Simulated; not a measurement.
# Na6Cu: results and run times by method

Na6Cu has 7 atoms, and is taken here with a charge of −1 and with spin multiplicity 1. A run at the CCSD(T)/def2-SVPD level (142 basis functions) took 67 s, on 4 threads of an AMD EPYC 7B13 (Zen 3), building on an earlier run.

Neighbour distances: Na–Cu 2.72 Å, Na–Na 3.81 to 3.89 Å. Single points, computed with an electronic-structure code. Settings: no search from other starts; started from an earlier run. Each run used 4 threads of an AMD EPYC 7B13 (Zen 3).

| Method | Basis | Energy (hartree) | Correlation energy (hartree) | HOMO–LUMO gap (eV) | Wall time | Notes |
| --- | --- | --- | --- | --- | --- | --- |
| LDA | def2-TZVPD (258 functions) | −2606.59125 | – | 0.62 | 3.2 s |  |
| BLYP-D4 | def2-TZVPD (258 functions) | −2614.50167 | – | 0.58 | 6.0 s |  |
| r²SCAN-D4 | def2-TZVPD (258 functions) | −2614.19160 | – | 0.63 | 10 s |  |
| B3LYP-D4 | def2-TZVPD (258 functions) | −2614.52389 | – | 1.15 | 9.5 s |  |
| PBE0-D4 | def2-TZVPD (258 functions) | −2613.53867 | – | 1.34 | 12 s |  |
| MP2 | def2-TZVPD (258 functions) | −2611.64633 | −1.57117 | – | 13 s | 15 frozen orbitals |
| CCSD(T) | def2-SVPD (142 functions) | −2609.97070 | −0.47014 | – | 67 s | 15 frozen orbitals |

No ratio to LDA/def2-TZVPD is drawn for the higher levels, because of different settings or a start from an earlier run. The highest filled level lies above zero in at least one run, where the extra charge is then held only by the finite basis.

The CCSD(T)/def2-SVPD run was launched with `dft run in.yaml --threads 4 --pin off --events-out ev --progress --plain --max-ram 4787MiB`.

Times are wall-clock times, each measured once on a shared host, where other jobs can slow it. The times of the program are those of a development build of December 2026. The results hold for the settings shown, and need not be converged.
